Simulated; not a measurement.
What r²SCAN and PBE0 cost for GeH4Se3

GeH4Se3 (SMILES [SeH][GeH]([SeH])[SeH]) has 8 atoms, and is taken here as neutral and with spin multiplicity 3, which need not be its ground state. A run at the PBE0/def2-SVPD level (193 basis functions) needed 27 s, on 2 threads of an AMD EPYC 9R45 (Zen 5). Every run below took under a minute.

Neighbour distances: Ge–Se 2.35 to 2.36 Å, Se–H 1.47 Å, Ge–H 1.54 Å. Single point, run with an electronic-structure code. Settings: def2-SVPD (193 functions); unrestricted. PBE0 took 27 s on 2 threads of an AMD EPYC 9R45 (Zen 5). Result: energy −9281.76378 hartree.

Another geometry was used too. Neighbour distances: Ge–Se 2.37 to 2.39 Å, Se–H 1.44 Å, Ge–H 1.54 Å. Single point, computed with an electronic-structure code. Settings: def2-SVP (148 functions); unrestricted; no search from other starts. r²SCAN-D4 took 3.6 s on 2 threads of an AMD EPYC 9R45 (Zen 5). Result: energy −9282.86233 hartree.

The PBE0/def2-SVPD run was launched with:
    dft run input.yaml --threads 2 --pin off --max-ram 6090MiB --events-out events.jsonl --progress --plain --runs-dir runs

Each time is the wall time of a single run on a host shared with other jobs, which makes it rough. The program was a development build of December 2026, and later builds may differ in speed. Unless noted, its times include a search for a lower state from other starts. The results hold for the settings shown, and need not be converged.
